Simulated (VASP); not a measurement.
# In2SiS5: results and run times by method

The system is a crystal of composition In2SiS5. A run at the r²SCAN level (16 atoms, 8×8×4 k mesh) needed 2.0 h in VASP, with 1 MPI rank on an AMD EPYC (Zen 5).

Cell: 16 atoms, space group Cmcm, edges of 6.785, 6.785 and 11.522 Å, angles of 90°, 90° and 134.9°, 23.50 Å³ per atom. Single points with forces, stress and fields on a grid, computed with VASP 6.6.1. Settings: an 8×8×4 k mesh; no spin polarisation.
- PBE (plane waves to 500 eV with PAW (In_d, S, Si)): 37 min with 1 MPI rank on an Intel Xeon; gap 0.66 eV, pressure −0.1 GPa, largest force 0.023 eV/Å
- r²SCAN (plane waves to 550 eV with PAW (In_d, S, Si)): 2.0 h with 1 MPI rank on an AMD EPYC (Zen 5); gap 1.10 eV, pressure −1.9 GPa, largest force 0.163 eV/Å

No cost ratio is given, since the runs differ in hardware and settings. The time of r²SCAN includes a first step with PBE, which took 35 min.

Each step of the r²SCAN run was launched with `mpirun -np 1 vasp_std > vasp.out`.

Times are wall-clock times, each measured once on a host shared with other jobs, which makes it rough. Gaps are read on the k mesh, which can miss the band edges. Results belong to these settings; their convergence is not shown here.
